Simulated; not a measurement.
# Timings for GeSiH5OF: LDA, CCSD(T) and more

GeSiH5OF (SMILES O[SiH](F)[GeH3]) has 9 atoms, and is taken here as neutral and with spin multiplicity 1. A run at the CCSD(T)/def2-TZVPP level (222 basis functions) needed 69 s, on 4 threads of an Intel Xeon Platinum 8375C (Ice Lake). Every run below took under five minutes.

Neighbour distances include: Ge–Si 2.37 Å, Si–F 1.60 Å, Si–O 1.64 Å, Ge–H 1.54 Å. Single points, run with an electronic-structure code. Each run used 4 threads of an Intel Xeon Platinum 8375C (Ice Lake).

| Method | Basis | Energy (hartree) | Correlation energy (hartree) | HOMO–LUMO gap (eV) | Dipole (D) | Wall time | Notes |
| --- | --- | --- | --- | --- | --- | --- | --- |
| LDA | def2-TZVPP (222 functions) | −2539.24633 | – | 5.99 | – | 1.2 s |  |
| BLYP-D4 | def2-TZVPP (222 functions) | −2544.81034 | – | 6.07 | – | 1.7 s |  |
| B97M-V | def2-TZVPP (222 functions) | −2544.25363 | – | 6.62 | – | 4.6 s |  |
| r²SCAN-D4 | def2-TZVPP (222 functions) | −2544.66140 | – | 6.75 | 1.51 | 3.7 s | also forces |
| BHLYP-D4 | def2-TZVPP (222 functions) | −2544.69009 | – | 10.07 | – | 2.8 s |  |
| HSE06-D4 | def2-TZVPP (222 functions) | −2544.20035 | – | 7.37 | – | 3.0 s |  |
| PBE0-D4 | def2-TZVPP (222 functions) | −2544.21461 | – | 8.14 | – | 2.0 s |  |
| PBE-QIDH | def2-TZVPP (222 functions) | −2543.77986 | – | – | – | 3.5 s | 16 frozen orbitals |
| MP2 | def2-QZVPP (423 functions) | −2542.97628 | −1.19268 | – | – | 20 s | 16 frozen orbitals |
| RPA@PBE | def2-TZVPP (222 functions) | −2543.04363 | −1.39100 | – | – | 3.0 s | 16 frozen orbitals |
| CCSD(T) | def2-TZVPP (222 functions) | −2542.65360 | −0.93039 | – | – | 69 s | 16 frozen orbitals |

On like hardware and at like settings, PBE-QIDH/def2-TZVPP took about 3.0 times as long as LDA/def2-TZVPP, RPA@PBE/def2-TZVPP about 2.6 times and CCSD(T)/def2-TZVPP about 60 times. No ratio to LDA/def2-TZVPP is drawn for r²SCAN-D4/def2-TZVPP or MP2/def2-QZVPP, since the runs differ in settings.

The CCSD(T)/def2-TZVPP run was launched with `dft run in.yaml --threads 4 --pin off --events-out ev --progress --plain --max-ram 10444MiB`.

Each time is the wall time of a single run on a host shared with other jobs, which makes it rough. The program was a development build of December 2026, and later builds may differ in speed. Unless noted, its times include a search for a lower state from other starts. Results belong to these settings; their convergence is not shown here.
